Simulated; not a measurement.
# What PBE and B3LYP cost for CH5BOSi

CH5BOSi (SMILES BC1O[SiH2]1) has 9 atoms, and is taken here as neutral and with spin multiplicity 1. A geometry optimisation at the B3LYP-D4/def2-SVP level (85 basis functions) needed 33 s, on 1 thread of an Arm Neoverse V1. Every run below took under a minute.

Neighbour distances at the start include: Si–O 1.61 Å, Si–C 1.90 Å, C–O 1.48 Å, B–C 1.50 Å. Geometry optimisation, run with an electronic-structure code. Settings: def2-SVP (85 functions). B3LYP-D4 took 33 s on 1 thread of an Arm Neoverse V1. Result: energy −430.46800 hartree, dipole 2.46 D.

Neighbour distances at the start include: Si–O 1.76 Å, Si–C 1.83 Å, C–O 1.38 Å, B–C 1.52 Å. Geometry optimisation, run with an electronic-structure code. Settings: def2-SVP (85 functions). PBE-D4 took 35 s on 2 threads of an Intel Xeon 6975P-C (Granite Rapids). Result: energy −430.11996 hartree, dipole 0.99 D.

The B3LYP-D4 run was launched with `dft run input.yaml --threads 1 --pin off --max-ram 2048MiB --backend cpu --events-out ev --progress --plain --runs-dir out`.

Times are wall-clock times, each measured once on a host shared with other jobs, which makes it rough. The times of the program are those of a development build of December 2026. Unless noted, its times include a search for a lower state from other starts. Results belong to these settings; their convergence is not shown here.
